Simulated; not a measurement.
# Timings for C172H110: PBEsol and HSE06

The system is a periodic cell of composition C172H110. A run at the HSE06 level (282 atoms, 1×1×1 k mesh) took 13 min, on one NVIDIA GB300 GPU and 8 threads of an Arm Neoverse V2.

Cell: 282 atoms, edges of 23.600 Å, angles of 90°. Single point with forces, populations and analysis of states, computed with an electronic-structure code. Settings: plane waves to 420 eV with PAW; a 1×1×1 k mesh; no spin polarisation. HSE06 took 13 min on one NVIDIA GB300 GPU and 8 threads of an Arm Neoverse V2. Result: gap 4.47 eV, largest force 0.427 eV/Å.

Starting cell: 282 atoms, edges of 23.600 Å, angles of 90°. Its atoms' positions may differ from those above. Relaxation of the atoms, computed with an electronic-structure code. Further output: populations. Settings: plane waves to 420 eV with PAW; a 1×1×1 k mesh; no spin polarisation. PBEsol took 60 s on one NVIDIA GB300 GPU and 8 threads of an Arm Neoverse V2. Result: gap 3.67 eV.

The HSE06 run was launched with `dft run in.yaml --threads 8 --pin off --max-ram 118750MiB --runs-dir r --events-out ev --progress --plain --backend cuda --devices 0,`.

Times are wall-clock times, each measured once on a host shared with other jobs, which makes it rough. Other jobs may have used the GPU too. The program was a development build of December 2026, and later builds may differ in speed. Gaps lie between the cell's highest filled and lowest empty level on the k mesh. The results hold for the settings shown, and need not be converged.
